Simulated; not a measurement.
# Timings for InH2SeCl3: BLYP, CCSD(T) and more

InH2SeCl3 (SMILES [Cl][In-]([Cl])([Cl])[SeH2+]) has 7 atoms, and is taken here as neutral and with spin multiplicity 1. A run at the CCSD(T)/def2-TZVPP level (252 basis functions) finished in 3.8 min, on 4 threads of an Intel Xeon Platinum 8259CL (Cascade Lake).

Neighbour distances: In–Se 2.84 Å, In–Cl 2.32 to 2.33 Å, Se–H 1.47 Å. Single points, computed with an electronic-structure code. Each one ran with 4 threads of an Intel Xeon Platinum 8259CL (Cascade Lake).

| Method | Basis | Energy (hartree) | Correlation energy (hartree) | HOMO–LUMO gap (eV) | Dipole (D) | Wall time | Notes |
| --- | --- | --- | --- | --- | --- | --- | --- |
| BLYP-D4 | def2-TZVPP (252 functions) | −3973.69668 | – | 4.37 | – | 2.2 s | core potential |
| revPBE-D4 | def2-TZVPP (252 functions) | −3973.31520 | – | 4.54 | – | 2.6 s | core potential |
| B97M-V | def2-TZVPP (252 functions) | −3972.91619 | – | 5.21 | – | 11 s | core potential |
| r²SCAN-D4 | def2-TZVPP (252 functions) | −3973.67977 | – | 5.06 | 4.97 | 6.0 s | core potential; also forces |
| HF | STO-3G (74 functions) | −9421.62592 | – | – | 5.97 | 1.1 s | also forces |
| HSE06-D4 | def2-TZVPP (252 functions) | −3972.95360 | – | 5.96 | – | 6.0 s | core potential |
| PBE0-D4 | def2-TZVPP (252 functions) | −3972.97528 | – | 6.72 | – | 5.5 s | core potential |
| ωB97X-V | def2-TZVPP (252 functions) | −3973.26037 | – | 11.11 | – | 11 s | core potential |
| PBE-QIDH | def2-TZVPP (252 functions) | −3972.20065 | – | – | – | 8.0 s | 28 frozen orbitals; core potential |
| MP2 | def2-QZVPP (441 functions) | −3970.70856 | −1.68209 | – | – | 25 s | 28 frozen orbitals; core potential |
| RPA@PBE | def2-TZVPP (252 functions) | −3970.61268 | −1.75365 | – | – | 6.0 s | 28 frozen orbitals; core potential |
| CCSD(T) | def2-TZVPP (252 functions) | −3970.16093 | −1.22151 | – | – | 3.8 min | 28 frozen orbitals; core potential |

At the same numerical settings on the same kind of machine, PBE-QIDH/def2-TZVPP took about 3.6 times as long as BLYP-D4/def2-TZVPP, RPA@PBE/def2-TZVPP about 2.7 times and CCSD(T)/def2-TZVPP about 100 times. No ratio to BLYP-D4/def2-TZVPP is drawn for r²SCAN-D4/def2-TZVPP or MP2/def2-QZVPP, since the runs differ in settings.

The CCSD(T)/def2-TZVPP run was launched with `dft run in.yaml --threads 4 --pin off --events-out ev --progress --plain --max-ram 11315MiB`.

Each time is the wall time of a single run on a host shared with other jobs, which makes it rough. The times of the program are those of a development build of December 2026. Unless noted, its times include a search for a lower state from other starts. Results belong to these settings; their convergence is not shown here.
